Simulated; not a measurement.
# LaSi53 at 2 levels of theory: results, times and hardware

The system is a supercell of composition LaSi53 with a charge of −2 per cell. A run at the HSE06 level (54 atoms, 1×1×1 shifted k mesh) finished in 45 s, on one NVIDIA H100 GPU and 2 threads of an AMD EPYC 7R13 (Zen 3), building on an earlier run. Every run below took under a minute.

Cell: 54 atoms, edges of 11.603 Å, angles of 60°, 20.46 Å³ per atom. Single points with forces, run with an electronic-structure code. Settings: spin-polarised; total moment held. Hardware for each run: one NVIDIA H100 GPU and 2 threads of an AMD EPYC 7R13 (Zen 3).

| Method | Basis | k mesh | Gap (eV) | Largest force (eV/Å) | Net moment (μB) | Wall time | Notes |
| --- | --- | --- | --- | --- | --- | --- | --- |
| r²SCAN | PAW (an earlier set), 500 eV | 2×2×2 shifted | none | 0.161 | 1.00 | 15 s |  |
| HSE06 | PAW (an earlier set), 420 eV | 1×1×1 shifted | – | 0.733 | – | 45 s | started from an earlier run; also populations, field gradients and analysis of states |

No cost ratio is given, since the runs differ in settings. At one k point in this cell, the results of HSE06 may be off.

Times are wall-clock times, each measured once on a shared host, where other jobs can slow it. Other jobs may have used the GPU too. The program was a development build of December 2026, and later builds may differ in speed. With spin, its times can include a search for a lower state. Results belong to these settings; their convergence is not shown here.
